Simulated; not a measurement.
# How long does r²SCAN50 take for CH5AlSSi?

CH5AlSSi has 9 atoms, and is taken here with a charge of +1 and with spin multiplicity 2. A run at the r²SCAN50/def2-TZVP level (172 basis functions) took 10 s, on 2 threads of an AMD EPYC 7B13 (Zen 3). Every run below took under a minute.

Neighbour distances include: Al–S 2.17 Å, Al–Si 2.32 Å, Si–C 1.94 Å, Al–C 1.94 Å. Single points, computed with an electronic-structure code. Each run used 2 threads of an AMD EPYC 7B13 (Zen 3).

| Method | Basis | Energy (hartree) | Wall time | Notes |
| --- | --- | --- | --- | --- |
| PBEsol-D3(BJ)-ATM | aug-pcseg-2 (311 functions) | −968.64949 | 54 s | unrestricted; also forces |
| r²SCAN-D3(BJ)-ATM | 6-31G (58 functions) | −970.68169 | 6.5 s | restricted open-shell; also forces |
| r²SCAN50 | def2-TZVP (172 functions) | −970.83564 | 10 s | unrestricted |

No ratio to PBEsol-D3(BJ)-ATM/aug-pcseg-2 is drawn for r²SCAN-D3(BJ)-ATM/6-31G or r²SCAN50/def2-TZVP, since the runs differ in settings.

The r²SCAN50/def2-TZVP run was launched with `dft run in.yaml --threads 2 --pin off --events-out ev --progress --plain --max-ram 4352MiB`.

Times are wall-clock times, each measured once on a shared host, where other jobs can slow it. The times of the program are those of a development build of December 2026. Unless noted, its times include a search for a lower state from other starts. The results hold for the settings shown, and need not be converged.
